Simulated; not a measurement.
Timings for CH6AlBr: LDA and B3LYP

CH6AlBr has 9 atoms, and is taken here as neutral and with spin multiplicity 1. A geometry optimisation at the B3LYP-D4/def2-SVP level (94 basis functions) finished in 56 s, on 2 threads of an Arm Neoverse N1.

Neighbour distances at the start: Al–Br 2.37 Å, Al–H 1.57 Å, C–H 1.09 to 1.10 Å. No bond of normal length joins AlH2Br and CH4, which come within 2.70 Å. Geometry optimisation, computed with an electronic-structure code. Settings: def2-SVP (94 functions); unrestricted. B3LYP-D4 took 56 s on 2 threads of an Arm Neoverse N1. Result: energy −2857.99273 hartree, dipole 1.85 D.

Neighbour distances at the start: Al–Br 2.37 Å, Al–H 1.58 Å, C–H 1.11 Å. No bond of normal length joins AlH2Br and CH4, which come within 2.41 Å. Geometry optimisation, computed with an electronic-structure code. Settings: def2-SVPD (133 functions). LDA took 7.7 s on 4 threads of an Arm Neoverse V1. Result: energy −2852.88487 hartree, dipole 2.91 D.

The B3LYP-D4/def2-SVP run was launched with:
    dft run input.yaml --threads 2 --pin off --max-ram 3072MiB --backend cpu --events-out ev --progress --plain --runs-dir out

Times are wall-clock times, each measured once on a host shared with other jobs, which makes it rough. The times of the program are those of a development build of December 2026. Unless noted, its times include a search for a lower state from other starts. The results hold for the settings shown, and need not be converged.
